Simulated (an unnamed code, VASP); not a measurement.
# B6As: results and run times by method

The system is a crystal of composition B6As. A run at the HSE06 level (14 atoms, 4×4×4 k mesh) finished in 1.8 min in the unnamed code, on one NVIDIA H100 GPU and 2 threads of an AMD EPYC 7R13 (Zen 3).

Cell: 14 atoms, space group R-3m, edges of 5.316 Å, angles of 70.4°, 9.22 Å³ per atom. Single points with forces, stress and bands on a path, run with the unnamed code. Settings: no spin polarisation. Each one ran with one NVIDIA H100 GPU and 2 threads of an AMD EPYC 7R13 (Zen 3).
- PBE (plane waves to 420 eV with PAW; 6×6×6 mesh): 27 s; gap 2.72 eV, pressure 1.7 GPa, largest force 0.124 eV/Å
- r²SCAN (plane waves to 500 eV with PAW; 6×6×6 mesh): 11 s; gap 2.88 eV, pressure 0.0 GPa, largest force 0.001 eV/Å
- HSE06 (plane waves to 420 eV with PAW; 4×4×4 mesh): 1.8 min; gap 3.40 eV, pressure −1.4 GPa, largest force 0.078 eV/Å
- PBE0 (plane waves to 420 eV with PAW; 4×4×4 mesh; also fields on a grid): 98 s; gap 4.10 eV, pressure −1.5 GPa, largest force 0.093 eV/Å

No ratio to PBE is drawn for r²SCAN, HSE06 or PBE0, since the runs differ in settings.

Starting cell: 14 atoms, space group R-3m, edges of 5.317 Å, angles of 70.5°, 9.24 Å³ per atom. Relaxations of cell and atoms, run with VASP 6.6.1. Settings: a 6×6×6 k mesh; no spin polarisation. Each one ran with 1 MPI rank on an AMD EPYC (Zen 5).
- LDA (plane waves to 500 eV with PAW (As, B)): relaxed volume 8.98 Å³/atom, gap 2.67 eV
- r²SCAN (plane waves to 550 eV with PAW (As, B)): relaxed volume 9.24 Å³/atom, gap 2.88 eV

r²SCAN includes a first relaxation with PBE.

Each step of the r²SCAN (VASP) run was launched with `mpirun -np 1 vasp_std > vasp.out`.

Each time is the wall time of a single run on a shared host, where other jobs can slow it. Other jobs may have used the GPU too. The times of the unnamed code are those of a development build of December 2026. Gaps are read on the k mesh, which can miss the band edges. Results belong to these settings; their convergence is not shown here.
